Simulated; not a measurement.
# BiTe2O at 2 levels of theory: results, times and hardware

The system is a crystal of composition BiTe2O. A run at the r²SCAN level (4 atoms, 12×12×12 k mesh) needed 1.9 min, on 1 thread of an Intel Xeon Platinum 8488C (Sapphire Rapids). Every run below took under five minutes.

Cell: 4 atoms, space group Imm2, edges of 5.918 Å, angles of 143°, 117.1° and 75.2°, 27.13 Å³ per atom. Single points with forces and stress, run with an electronic-structure code. Settings: a 12×12×12 k mesh; no spin polarisation. Each one ran with 1 thread of an Intel Xeon Platinum 8488C (Sapphire Rapids).

| Method | Basis | Gap (eV) | Pressure (GPa) | Largest force (eV/Å) | Wall time | Notes |
| --- | --- | --- | --- | --- | --- | --- |
| PBE | PAW, 420 eV | none | 0.0 | 0.004 | 4.3 min | also bands on a path, DOS, Bader charges, populations and fields on a grid |
| r²SCAN | PAW, 500 eV | none | −1.3 | 0.297 | 1.9 min |  |

No ratio is drawn from the two times, since the runs differ in settings.

The r²SCAN run was launched with `dft run input.yaml --threads 1 --pin off --max-ram 2560MiB --backend cpu --events-out ev --progress --plain --runs-dir out`.

Each time is the wall time of a single run on a host shared with other jobs, which makes it rough. The program was a development build of December 2026, and later builds may differ in speed. Results belong to these settings; their convergence is not shown here.
